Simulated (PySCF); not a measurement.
# Timings for C5H7O: OPBE, B3LYP and more

C5H7O (SMILES O=C1C[CH]CC1) has 13 atoms, and is taken here as neutral and with spin multiplicity 2. A run at the B3LYP-D3(BJ)/def2-TZVP level (228 basis functions) needed 25 s in PySCF, on 1 thread of an Arm Neoverse V1. Every run below took under five minutes.

Neighbour distances: C–O 1.20 Å, C–C 1.48 to 1.53 Å, C–H 1.09 to 1.11 Å. Single points, run with PySCF 2.14.0 (with in-house routines). Settings: def2-TZVP (228 functions); unrestricted; density fitting. Each one ran with 1 thread of an Arm Neoverse V1.

| Method | Energy (hartree) | Dipole (D) | Wall time |
| --- | --- | --- | --- |
| OPBE | −269.89426 | 2.70 | 36 s |
| r²SCAN-D3(BJ) | −269.86214 | 2.88 | 72 s |
| HF | −268.33671 | 3.40 | 13 s |
| B3LYP-D3(BJ) | −270.03289 | 2.93 | 25 s |
| B97-2 | −269.91403 | 2.91 | 25 s |
| PBE0-D3(BJ) | −269.70530 | 2.92 | 27 s |

At the same numerical settings on the same kind of machine, PBE0-D3(BJ) took about 0.75 times as long as OPBE. A ratio under one can come from fewer iterations or a quieter host. No ratio to OPBE is drawn for r²SCAN-D3(BJ), since the runs differ in settings.

Each time is the wall time of a single run on a host shared with other jobs, which makes it rough. Results belong to these settings; their convergence is not shown here.
